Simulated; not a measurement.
# ZnBNHSe: results and run times by method

ZnBNHSe has 5 atoms, and is taken here with a charge of +1 and with spin multiplicity 1. A run at the r²SCAN-D4/def2-SVP level (96 basis functions) needed 3.6 s, on 2 threads of an Intel Xeon at 2.7 GHz.

Neighbour distances: B–Se 1.82 Å, Zn–N 1.90 Å, B–N 1.26 Å, Zn–H 1.46 Å. Single points, run with an electronic-structure code. Hardware for each run: 2 threads of an Intel Xeon at 2.7 GHz.
- r²SCAN-D4 (def2-SVP, 96 functions; no search from other starts): 3.6 s; energy −4260.12633 hartree
- HF (STO-3G, 47 functions): 2.4 s; energy −4209.26386 hartree

No cost ratio is given, since the runs differ in settings.

The r²SCAN-D4/def2-SVP run was launched with `dft run input.yaml --threads 2 --pin off --max-ram 4350MiB --events-out events.jsonl --progress --plain --runs-dir runs`.

Times are wall-clock times, each measured once on a shared host, where other jobs can slow it. The times of the program are those of a development build of December 2026. Unless noted, its times include a search for a lower state from other starts. Results belong to these settings; their convergence is not shown here.
